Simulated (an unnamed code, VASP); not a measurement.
# K2Zn at 2 levels of theory: results, times and hardware

The system is a crystal of composition K2Zn. A run at the r²SCAN level (3 atoms, 14×14×14 k mesh) needed 94 min in VASP, with 1 MPI rank on an Intel Xeon (Emerald Rapids).

Starting cell: 3 atoms, space group I4/mmm, edges of 5.223 Å, angles of 125°, 125° and 81.5°, 30.67 Å³ per atom. Relaxation of cell and atoms, computed with the unnamed code. Settings: plane waves to 420 eV with PAW; a 6×6×6 k mesh; no spin polarisation; PBE. Result: relaxed volume 46.91 Å³/atom, no gap.

Another cell: 3 atoms, space group I4/mmm, edges of 8.388 Å, angles of 150.4°, 150.4° and 42.3°, 47.74 Å³ per atom. Single point with forces and stress, run with VASP 6.6.1. Settings: plane waves to 550 eV with PAW (K_sv, Zn); a 14×14×14 k mesh; no spin polarisation. r²SCAN took 94 min with 1 MPI rank on an Intel Xeon (Emerald Rapids). Result: no gap, pressure −0.2 GPa, largest force 0.083 eV/Å.

The time of r²SCAN includes a first step with PBE, which took 19 min.

Each step of the r²SCAN run was launched with `mpirun -np 1 vasp_std > vasp.out`.

Times are wall-clock times, each measured once on a host shared with other jobs, which makes it rough. The results hold for the settings shown, and need not be converged.
